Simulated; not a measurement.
# Si2H3OCl: results and run times by method

Si2H3OCl has 7 atoms, and is taken here as neutral and with spin multiplicity 1. A geometry optimisation at the PBE0-D4/def2-TZVP level (160 basis functions) took 2.3 min, on 2 threads of an Arm Neoverse V1.

Neighbour distances at the start include: Si–Cl 2.25 Å, Si–Si 2.33 Å, Si–O 1.97 Å, Si–H 1.52 Å. Geometry optimisation, run with an electronic-structure code. Settings: def2-TZVP (160 functions). PBE0-D4 took 2.3 min on 2 threads of an Arm Neoverse V1. Result: energy −1115.78394 hartree, dipole 3.65 D.

Neighbour distances at the start include: Si–Cl 2.08 Å, Si–Si 2.24 Å, Si–O 1.64 Å, Si–H 1.49 Å. Geometry optimisation, computed with an electronic-structure code. Settings: def2-SVP (83 functions). PBE-D4 took 20 s on 2 threads of an Arm Neoverse V1. Result: energy −1115.23998 hartree, dipole 3.75 D.

The PBE0-D4/def2-TZVP run was launched with `dft run in.yaml --threads 2 --pin off --events-out ev --progress --plain --max-ram 4352MiB`.

Times are wall-clock times, each measured once on a shared host, where other jobs can slow it. The program was a development build of December 2026, and later builds may differ in speed. Unless noted, its times include a search for a lower state from other starts. The results hold for the settings shown, and need not be converged.
